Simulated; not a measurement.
Timings for W3S8: PBE, MP2 and more

W3S8 has 11 atoms, and is taken here as neutral and with spin multiplicity 5, which need not be its ground state. A run at the MP2/def2-SVP level (240 basis functions) finished in 42 s, on 4 threads of an Intel Xeon Platinum 8488C (Sapphire Rapids), building on an earlier run. Every run below took under a minute.

Neighbour distances: W–W 3.02 to 3.79 Å, W–S 2.12 to 2.41 Å, S–S 2.53 Å. Single points, run with an electronic-structure code. Settings: def2-SVP (240 functions); unrestricted; no search from other starts; core potential; started from an earlier run. Hardware for each run: 4 threads of an Intel Xeon Platinum 8488C (Sapphire Rapids).

Method      Energy (hartree)  Correlation energy (hartree)  Wall time  Notes
LDA         −3375.11828       –                             7.0 s
PBE-D4      −3385.12915       –                             12 s
r²SCAN-D4   −3386.22192       –                             31 s
PBE0-D4     −3385.15635       –                             24 s
r²SCAN0-D4  −3385.95049       –                             41 s
MP2         −3380.81834       −2.15572                      42 s       40 frozen orbitals

No ratio to PBE-D4 is drawn for the higher levels, because of a start from an earlier run. ⟨S²⟩ of the unrestricted determinant reaches 6.80, against 6.00 for a pure spin state.

The MP2 run was launched with:
    dft run in.yaml --threads 4 --pin off --events-out ev --progress --plain --max-ram 6963MiB

Each time is the wall time of a single run on a shared host, where other jobs can slow it. The program was a development build of December 2026, and later builds may differ in speed. The results hold for the settings shown, and need not be converged.
